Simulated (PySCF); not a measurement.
# What PBE and MP2 cost for C4H7N

C4H7N (SMILES C=CN=CC) has 12 atoms, and is taken here as neutral and with spin multiplicity 1. A run at the MP2/pcseg-1 level (105 basis functions) finished in 26 s in PySCF, on 1 thread of an Intel Xeon at 2.7 GHz. Every run below took under a minute.

Neighbour distances: C–N 1.26 to 1.37 Å, C–C 1.33 to 1.50 Å, C–H 1.07 to 1.09 Å. Single points with forces, computed with PySCF 2.14.0. Each one ran with 1 thread of an Intel Xeon at 2.7 GHz.
- BLYP (def2-SVP, 105 functions): 56 s; energy −211.08188 hartree, HOMO–LUMO gap 3.69 eV, dipole 1.62 D
- PBE (6-31G**, 105 functions): 51 s; energy −211.06320 hartree, HOMO–LUMO gap 3.72 eV, dipole 1.64 D
- HF (def2-SVP, 105 functions): 22 s; energy −209.79223 hartree, HOMO–LUMO gap 12.80 eV, dipole 2.00 D
- B3LYP (6-31G*, 89 functions; Cartesian functions): 42 s; energy −211.34375 hartree, HOMO–LUMO gap 5.58 eV, dipole 1.69 D
- PBE0 (def2-SVP, 105 functions): 52 s; energy −210.92994 hartree, HOMO–LUMO gap 5.96 eV, dipole 1.78 D
- MP2 (pcseg-1, 105 functions; 5 frozen orbitals): 26 s; energy −210.59734 hartree, correlation energy −0.70544 hartree

On like hardware and at like settings, PBE0/def2-SVP took about as long as BLYP/def2-SVP. No ratio to BLYP/def2-SVP is drawn for B3LYP/6-31G* or MP2/pcseg-1, since the runs differ in settings.

The MP2/pcseg-1 run was launched with `OMP_NUM_THREADS=1 python job.py`.

Times are wall-clock times, each measured once on a shared host, where other jobs can slow it. Results belong to these settings; their convergence is not shown here.
